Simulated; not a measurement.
# Timings for C3H9NOZn: r²SCAN and PBE0

C3H9NOZn (SMILES CC(C)[O][Zn][NH2]) has 15 atoms, and is taken here as neutral and with spin multiplicity 3, which need not be its ground state. A run at the PBE0/def2-SVPD level (209 basis functions) needed 36 s, on 2 threads of an Arm Neoverse V2. Every run below took under a minute.

Neighbour distances include: Zn–O 1.78 Å, Zn–N 1.81 Å, C–O 1.39 Å, C–C 1.52 Å. Single point, run with an electronic-structure code. Settings: def2-SVPD (209 functions); unrestricted. PBE0 took 36 s on 2 threads of an Arm Neoverse V2. Result: energy −2028.01392 hartree.

Another geometry was used too. Neighbour distances include: Zn–O 1.75 Å, Zn–N 1.84 Å, C–O 1.39 Å, C–C 1.53 Å. Single point, computed with an electronic-structure code. Settings: def2-SVP (146 functions); unrestricted; no search from other starts. r²SCAN-D4 took 9.0 s on 2 threads of an Arm Neoverse V2. Result: energy −2028.38645 hartree.

The PBE0/def2-SVPD run was launched with `dft run input.yaml --threads 2 --pin off --max-ram 6090MiB --events-out events.jsonl --progress --plain --runs-dir runs`.

Each time is the wall time of a single run on a host shared with other jobs, which makes it rough. The program was a development build of December 2026, and later builds may differ in speed. Unless noted, its times include a search for a lower state from other starts. Results belong to these settings; their convergence is not shown here.
